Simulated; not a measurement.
# C2H6Cu: results and run times by method

C2H6Cu has 9 atoms, and is taken here with a charge of +1 and with spin multiplicity 3, which need not be its ground state. A run at the CCSD(T)/def2-TZVP level (143 basis functions) finished in 51 s, on 4 threads of an Arm Neoverse V1, building on an earlier run. Every run below took under a minute.

Neighbour distances: Cu–C 1.93 Å, C–H 1.10 Å. Single points, run with an electronic-structure code. Settings: def2-TZVP (143 functions); unrestricted; no search from other starts; started from an earlier run. Hardware for each run: 4 threads of an Arm Neoverse V1.

| Method | Energy (hartree) | Correlation energy (hartree) | Wall time | Notes |
| --- | --- | --- | --- | --- |
| PBE-D4 | −1719.63450 | – | 1.9 s |  |
| r²SCAN-D4 | −1719.93500 | – | 4.3 s |  |
| PBE0-D4 | −1719.64789 | – | 2.7 s |  |
| CCSD(T) | −1718.59570 | −0.74928 | 51 s | 11 frozen orbitals |

No ratio to PBE-D4 is drawn for r²SCAN-D4, PBE0-D4 or CCSD(T), because of different settings or a start from an earlier run.

The CCSD(T) run was launched with `dft run in.yaml --threads 4 --pin off --events-out ev --progress --plain --max-ram 3916MiB`.

Each time is the wall time of a single run on a host shared with other jobs, which makes it rough. The times of the program are those of a development build of December 2026. The results hold for the settings shown, and need not be converged.
